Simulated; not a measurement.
How long does CCSD(T) take for In2N?

In2N has 3 atoms, and is taken here as neutral and with spin multiplicity 2. A run at the CCSD(T)/def2-TZVPP level (131 basis functions) finished in 44 s, on 4 threads of an Arm Neoverse V2, building on an earlier run. Every run below took under a minute.

Neighbour distances: In–N 1.99 Å. Single points, computed with an electronic-structure code. Settings: unrestricted; no search from other starts; core potential; started from an earlier run. Each run used 4 threads of an Arm Neoverse V2.

Method        Basis                       Energy (hartree)  Correlation energy (hartree)  Dipole (D)  Wall time  Notes
PBE-D4        def2-TZVP (131 functions)   −434.98086        –                             0.02        1.4 s      also forces
r²SCAN-D4     def2-TZVP (131 functions)   −435.13536        –                             –           2.8 s
HF            def2-TZVP (131 functions)   −432.88028        –                             –           4.6 s
BHLYP-D4      def2-TZVP (131 functions)   −434.83360        –                             –           19 s
CAM-B3LYP-D4  def2-TZVP (131 functions)   −434.95058        –                             –           4.2 s
PBE0-D4       def2-TZVP (131 functions)   −434.95705        –                             –           3.8 s
B2PLYP        def2-TZVP (131 functions)   −434.54677        –                             –           32 s       9 frozen orbitals
MP2           def2-TZVP (131 functions)   −433.58327        −0.70298                      –           4.4 s      9 frozen orbitals
RPA@PBE       def2-TZVP (131 functions)   −433.85362        −1.05595                      –           2.4 s      9 frozen orbitals
CCSD(T)       def2-TZVPP (131 functions)  −433.60326        −0.72296                      –           44 s       9 frozen orbitals

No ratio to PBE-D4/def2-TZVP is drawn for the higher levels, since the runs differ in settings.

The CCSD(T)/def2-TZVPP run was launched with:
    dft run in.yaml --threads 4 --pin off --events-out ev --progress --plain --max-ram 3916MiB

Each time is the wall time of a single run on a host shared with other jobs, which makes it rough. The times of the program are those of a development build of December 2026. The results hold for the settings shown, and need not be converged.
